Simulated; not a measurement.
# The cost of calculations on Sr5As3

The system is a crystal of composition Sr5As3. A relaxation of cell and atoms at the r²SCAN level (16 atoms, 6×6×6 k mesh) needed 7.7 min, on 4 threads of an Intel Xeon at 2.5 GHz (Skylake/Cascade Lake). Every run below took under ten minutes.

Starting cell: 16 atoms, space group P6_3/mcm, edges of 9.010, 9.010 and 7.270 Å, angles of 90°, 90° and 120°, 31.94 Å³ per atom. Relaxations of cell and atoms, run with an electronic-structure code. Settings: a 6×6×6 k mesh; no spin polarisation.

| Method | Basis | Relaxed volume (Å³/atom) | Gap (eV) | Wall time | Hardware |
| --- | --- | --- | --- | --- | --- |
| PBE | PAW, 420 eV | 32.42 | none | 8.5 min | 1 thread, Arm Neoverse V2 |
| r²SCAN | PAW, 500 eV | 32.05 | none | 7.7 min | 4 threads, Intel Xeon at 2.5 GHz (Skylake/Cascade Lake) |

No cost ratio is given, since the runs differ in hardware and settings.

The r²SCAN run was launched with `dft run input.yaml --threads 4 --pin off --max-ram 8192MiB --backend cpu --events-out ev --progress --plain --runs-dir out`.

Each time is the wall time of a single run on a host shared with other jobs, which makes it rough. The times of the program are those of a development build of December 2026. The results hold for the settings shown, and need not be converged.
